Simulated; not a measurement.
Si54C at 3 levels of theory: results, times and hardware

The system is a supercell of composition Si54C. A run at the HSE06 level (55 atoms, 1×1×1 shifted k mesh) finished in 13 s, on one NVIDIA H100 GPU and 4 threads of an AMD EPYC 7R13 (Zen 3), building on an earlier run.

Cell: 55 atoms, edges of 11.603 Å, angles of 60°, 20.08 Å³ per atom. Single points with forces, computed with an electronic-structure code. Settings: no spin polarisation. Each run used one NVIDIA H100 GPU and 4 threads of an AMD EPYC 7R13 (Zen 3).

Method  Basis                         k mesh         Gap (eV)  Largest force (eV/Å)  Wall time  Notes
PBE     PAW (an earlier set), 420 eV  2×2×2 shifted  0.04      0.026                 5.7 s      started from an earlier run; also populations and analysis of states
r²SCAN  PAW (an earlier set), 500 eV  2×2×2 shifted  0.13      0.354                 4.1 s
HSE06   PAW (an earlier set), 420 eV  1×1×1 shifted  –         0.962                 13 s       started from an earlier run; also populations and analysis of states

No ratio to PBE is drawn for r²SCAN or HSE06, since the runs differ in settings. At one k point in this cell, the results of HSE06 may be off.

Each time is the wall time of a single run on a host shared with other jobs, which makes it rough. Other jobs may have used the GPU too. The times of the program are those of a development build of December 2026. Gaps lie between the cell's highest filled and lowest empty level on the k mesh. Results belong to these settings; their convergence is not shown here.
